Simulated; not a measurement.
# GeSiH5: results and run times by method

GeSiH5 has 7 atoms, and is taken here as neutral and with spin multiplicity 2. A run at the MP2/def2-TZVP level (115 basis functions) finished in 2.9 s, on 1 thread of an Arm Neoverse V1. Every run below took under a minute.

Neighbour distances: Ge–Si 2.40 Å, Ge–H 1.55 Å, Si–H 1.49 to 1.50 Å. Single points, computed with an electronic-structure code. Settings: def2-TZVP (115 functions); unrestricted. Hardware for each run: 1 thread of an Arm Neoverse V1.

| Method | Energy (hartree) | Correlation energy (hartree) | Wall time | Notes |
| --- | --- | --- | --- | --- |
| PBE | −2368.98208 | – | 3.9 s |  |
| r²SCAN | −2369.42216 | – | 11 s |  |
| HF | −2367.18546 | – | 2.5 s |  |
| B3LYP | −2369.53563 | – | 5.7 s |  |
| MP2 | −2367.54141 | −0.35591 | 2.9 s | 14 frozen orbitals |

No ratio to PBE is drawn for r²SCAN, B3LYP or MP2, because of different settings or searches for a lower state.

The MP2 run was launched with `dft run input.yaml --threads 1 --pin off --max-ram 3480MiB --events-out events.jsonl --progress --plain --runs-dir runs`.

Each time is the wall time of a single run on a shared host, where other jobs can slow it. The program was a development build of December 2026, and later builds may differ in speed. Unless noted, its times include a search for a lower state from other starts. The results hold for the settings shown, and need not be converged.
